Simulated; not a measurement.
# Timings for Zn48AlO48: PBE, HSE06 and more

The system is a supercell of composition Zn48AlO48 with a charge of +3 per cell. A run at the HSE06 level (97 atoms, 1×1×1 k mesh) needed 19 s, on one NVIDIA H100 GPU and 4 threads of an AMD EPYC 7R13 (Zen 3), building on an earlier run.

Cell: 97 atoms, edges of 11.362, 11.362 and 10.588 Å, angles of 90°, 90° and 120°, 12.20 Å³ per atom. Single points with forces, run with an electronic-structure code. Settings: a 1×1×1 k mesh; no spin polarisation. Each one ran with one NVIDIA H100 GPU and 4 threads of an AMD EPYC 7R13 (Zen 3).
- PBE (plane waves to 420 eV with PAW (an earlier set); started from an earlier run): 5.2 s; gap 0.64 eV, largest force 0.029 eV/Å
- r²SCAN (plane waves to 500 eV with PAW (an earlier set)): 6.8 s; gap 1.05 eV, largest force 0.178 eV/Å
- HSE06 (plane waves to 420 eV with PAW (an earlier set); started from an earlier run; also populations and analysis of states): 19 s; gap 2.33 eV, largest force 0.236 eV/Å

No ratio to PBE is drawn for r²SCAN or HSE06, since the runs differ in settings. From PBE to HSE06 the gap goes from 0.64 to 2.33 eV.

Each time is the wall time of a single run on a shared host, where other jobs can slow it. Other jobs may have used the GPU too. The times of the program are those of a development build of December 2026. Gaps lie between the cell's highest filled and lowest empty level on the k mesh. Results belong to these settings; their convergence is not shown here.
